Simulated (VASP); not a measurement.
# Al8N7 at 3 levels of theory: results, times and hardware

The system is a supercell of composition Al8N7 with a charge of +1 per cell. A run at the r²SCAN level (15 atoms, 2×2×2 shifted k mesh) took 7.4 min in VASP, with 1 MPI rank on an Intel Xeon (Emerald Rapids). Every run below took under ten minutes.

Cell: 15 atoms, edges of 8.755, 4.378 and 4.378 Å, angles of 90°, 11.19 Å³ per atom. Single points with forces, stress and populations, run with VASP 6.6.1. Settings: a 2×2×2 shifted k mesh; spin-polarised.

| Method | Basis | Largest force (eV/Å) | Wall time | Hardware | Notes |
| --- | --- | --- | --- | --- | --- |
| PBEsol | PAW (Al, N), 520 eV | 5.219 | 98 s | 1 MPI rank, Intel Xeon (Emerald Rapids) | also fields on a grid |
| r²SCAN | PAW (Al, N), 580 eV | 5.316 | 7.4 min | 1 MPI rank, Intel Xeon (Emerald Rapids) | also fields on a grid |
| HF | PAW (Al, N), 520 eV | 5.356 | 3.4 min | 4 MPI ranks, Intel Xeon Platinum 8488C (Sapphire Rapids) | PRECFOCK = Fast |

No ratio to PBEsol is drawn for r²SCAN, since the runs differ in settings. The forces show that the atoms are well away from equilibrium. The times of r²SCAN and HF include a first step with PBE, which took 2.3 min and 18 s.

Each step of the r²SCAN run was launched with `mpirun -np 1 vasp_std > vasp.out`.

Each time is the wall time of a single run on a host shared with other jobs, which makes it rough. The 2×2×2 mesh is coarse, and a denser one would cost more. Results belong to these settings; their convergence is not shown here.
